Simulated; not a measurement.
The cost of calculations on AlSiH2SOCl

AlSiH2SOCl (SMILES O[SiH]1[S][Al]1[Cl]) has 7 atoms, and is taken here as neutral and with spin multiplicity 3, which need not be its ground state. A run at the r²SCAN/aug-pcseg-2 level (292 basis functions) needed 58 s, on 2 threads of an Arm Neoverse V2. Every run below took under a minute.

Neighbour distances include: Si–S 2.19 Å, Al–Cl 2.08 Å, Al–S 2.18 Å, Al–Si 2.31 Å. Single points with forces, run with an electronic-structure code. Settings: aug-pcseg-2 (292 functions). Hardware for each run: 2 threads of an Arm Neoverse V2.

Method  Energy (hartree)  Dipole (D)  Wall time  Notes
SVWN5   −1461.34791       1.40        25 s       restricted open-shell
r²SCAN  −1466.76339       1.62        58 s       unrestricted

No ratio is drawn from the two times, since the runs differ in settings.

The r²SCAN run was launched with:
    dft run in.yaml --threads 2 --pin off --events-out ev --progress --plain --max-ram 4352MiB

Times are wall-clock times, each measured once on a shared host, where other jobs can slow it. The program was a development build of December 2026, and later builds may differ in speed. Unless noted, its times include a search for a lower state from other starts. The results hold for the settings shown, and need not be converged.
